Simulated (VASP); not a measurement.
# The cost of calculations on Hf5C5

The system is a slab of composition Hf5C5. A run at the r²SCAN level (10 atoms, 12×8×1 k mesh) finished in 54 min in VASP, with 1 MPI rank on an Intel Xeon.

Starting cell: 10 atoms, edges of 3.258, 3.258 and 26.970 Å, angles of 90°, 90° and 120°. Relaxation of the atoms, run with VASP 6.6.1. Settings: plane waves to 520 eV with PAW (C, Hf_pv); a 12×12×1 k mesh; no spin polarisation. PBEsol took 28 min with 4 MPI ranks on an AMD EPYC 7R13 (Zen 3). Result: no gap.

Another structure of this composition: 10 atoms, edges of 3.282, 4.641 and 20.563 Å, angles of 90°. Single point with forces and stress, run with VASP 6.6.1. Settings: plane waves to 580 eV with PAW (C, Hf_pv); a 12×8×1 k mesh; no spin polarisation. r²SCAN took 54 min with 1 MPI rank on an Intel Xeon. Result: no gap, largest force 0.112 eV/Å.

The time of r²SCAN includes a first step with PBE, which took 17 min.

Each step of the r²SCAN run was launched with `mpirun -np 1 vasp_std > vasp.out`.

Each time is the wall time of a single run on a host shared with other jobs, which makes it rough. The results hold for the settings shown, and need not be converged.
